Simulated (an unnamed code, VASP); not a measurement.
# Pb4As2O5Cl4 at 2 levels of theory: results, times and hardware

The system is a supercell of composition Pb4As2O5Cl4. A run at the r²SCAN level (15 atoms, 3×4×2 shifted k mesh) finished in 2.0 min in the unnamed code, on 2 threads of an Arm Neoverse N1, building on an earlier run.

Cell: 15 atoms, edges of 6.170, 5.503 and 9.412 Å, angles of 87.8°, 88.1° and 87.7°, 21.26 Å³ per atom. Single point with forces and stress, run with VASP 6.6.1. Settings: plane waves to 520 eV with PAW (As, Cl, O, Pb_d); a 3×4×2 shifted k mesh; no spin polarisation; PBE with 1 MPI rank on an Intel Xeon. Result: no gap, pressure 4.3 GPa, largest force 8.262 eV/Å.

The forces show that the atoms are well away from equilibrium.

Another structure of this composition: 15 atoms, edges of 6.181, 5.392 and 9.066 Å, angles of 89.8°, 90.6° and 89.8°, 20.14 Å³ per atom. Single point with forces, stress, DOS, populations and fields on a grid, computed with the unnamed code. Settings: plane waves to 500 eV with PAW; a 3×4×2 shifted k mesh; no spin polarisation; started from an earlier run. r²SCAN took 2.0 min on 2 threads of an Arm Neoverse N1. Result: gap 0.04 eV, pressure 13.0 GPa, largest force 16.483 eV/Å.

The forces show that the atoms are well away from equilibrium.

The r²SCAN run was launched with `dft run input.yaml --threads 2 --pin off --max-ram 2560MiB --backend cpu --events-out ev --progress --plain --runs-dir out`.

Each time is the wall time of a single run on a host shared with other jobs, which makes it rough. The times of the unnamed code are those of a development build of December 2026. Gaps lie between the cell's highest filled and lowest empty level on the k mesh. Results belong to these settings; their convergence is not shown here.
